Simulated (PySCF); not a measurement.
# What KT2 and PBE0 cost for CH12F4N4Si5

CH12F4N4Si5 (SMILES C[Si]1(F)N[SiH](F)N[Si](F)(F)N[SiH]([SiH3])N1) has 26 atoms, and is taken here as neutral and with spin multiplicity 1. An NMR calculation at the PBE0/6-31G* level (240 basis functions) took 83 s in PySCF, on 1 thread of an Arm Neoverse V1. Every run below took under five minutes.

Neighbour distances include: Si–Si 2.30 Å, Si–F 1.60 to 1.63 Å, Si–N 1.70 to 1.75 Å, Si–C 1.88 Å. NMR calculation, run with PySCF 2.14.0 (with in-house routines). Settings: 6-31G* (240 functions); density fitting. PBE0 took 83 s on 1 thread of an Arm Neoverse V1. Result: mean C shielding 197.3 ppm, mean H shielding 30.05 ppm, HOMO–LUMO gap 7.07 eV.

Another geometry was used too. Neighbour distances include: Si–Si 2.35 Å, Si–F 1.59 to 1.61 Å, Si–N 1.73 to 1.78 Å, Si–C 1.91 Å. NMR calculation, computed with PySCF 2.14.0 (with in-house routines). Settings: 6-31G* (240 functions); density fitting. KT2 took 2.1 min on 1 thread of an Arm Neoverse V1. Result: mean C shielding 193.0 ppm, mean H shielding 29.84 ppm, HOMO–LUMO gap 4.94 eV.

Times are wall-clock times, each measured once on a shared host, where other jobs can slow it. The results hold for the settings shown, and need not be converged.
